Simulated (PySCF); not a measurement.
# Timings for C4H8F3OPSi: CAM-B3LYP and PBE0

C4H8F3OPSi (SMILES CC1C([SiH3])P1(=O)C(F)(F)F) has 18 atoms, and is taken here as neutral and with spin multiplicity 1. An NMR calculation at the PBE0/pcSseg-1 level (224 basis functions) finished in 56 s in PySCF, on 1 thread of an Intel Xeon Platinum 8259CL (Cascade Lake). Every run below took under five minutes.

Neighbour distances include: P–O 1.49 Å, C–P 1.78 to 1.88 Å, Si–C 1.88 Å, C–F 1.33 to 1.34 Å. NMR calculations, computed with PySCF 2.14.0 (with in-house routines). Settings: pcSseg-1 (224 functions); density fitting. Hardware for each run: 1 thread of an Intel Xeon Platinum 8259CL (Cascade Lake).

| Method | Mean C shielding (ppm) | Mean H shielding (ppm) | HOMO–LUMO gap (eV) | Wall time | Notes |
| --- | --- | --- | --- | --- | --- |
| CAM-B3LYP | 140.3 | 28.89 | 10.08 | 77 s |  |
| PBE0 | 141.2 | 28.61 | 7.79 | 56 s | continuum solvent, water |

No ratio is drawn from the two times, since the runs differ in settings.

Each time is the wall time of a single run on a host shared with other jobs, which makes it rough. The results hold for the settings shown, and need not be converged.
